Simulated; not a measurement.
# NaMg31Se32 at 2 levels of theory: results, times and hardware

The system is a supercell of composition NaMg31Se32 with a charge of −1 per cell. A relaxation of the atoms at the HSE06 level (64 atoms, 1×1×1 shifted k mesh) took 73 s, on one NVIDIA GB300 GPU and 8 threads of an Arm Neoverse V2. Every run below took under five minutes.

Starting cell: 64 atoms, edges of 11.874 Å, angles of 90°, 26.16 Å³ per atom. Relaxation of the atoms, computed with an electronic-structure code. Further output: populations and analysis of states. Settings: plane waves to 420 eV with PAW; a 1×1×1 shifted k mesh; no spin polarisation; symmetry off. HSE06 took 73 s on one NVIDIA GB300 GPU and 8 threads of an Arm Neoverse V2. Result: gap 4.20 eV.

Starting cell: 64 atoms, edges of 11.874 Å, angles of 90°, 26.16 Å³ per atom. Its atoms' positions may differ from those above. Relaxation of the atoms, run with an electronic-structure code. Further output: populations. Settings: plane waves to 420 eV with PAW; a 1×1×1 shifted k mesh; no spin polarisation; symmetry off. PBEsol took 5.3 s on one NVIDIA GB300 GPU and 8 threads of an Arm Neoverse V2. Result: gap 3.08 eV.

The HSE06 run was launched with `dft run in.yaml --threads 8 --pin off --max-ram 118750MiB --runs-dir r --events-out ev --progress --plain --backend cuda --devices 0,`.

Each time is the wall time of a single run on a host shared with other jobs, which makes it rough. Other jobs may have used the GPU too. The program was a development build of December 2026, and later builds may differ in speed. Gaps lie between the cell's highest filled and lowest empty level on the k mesh. The results hold for the settings shown, and need not be converged.
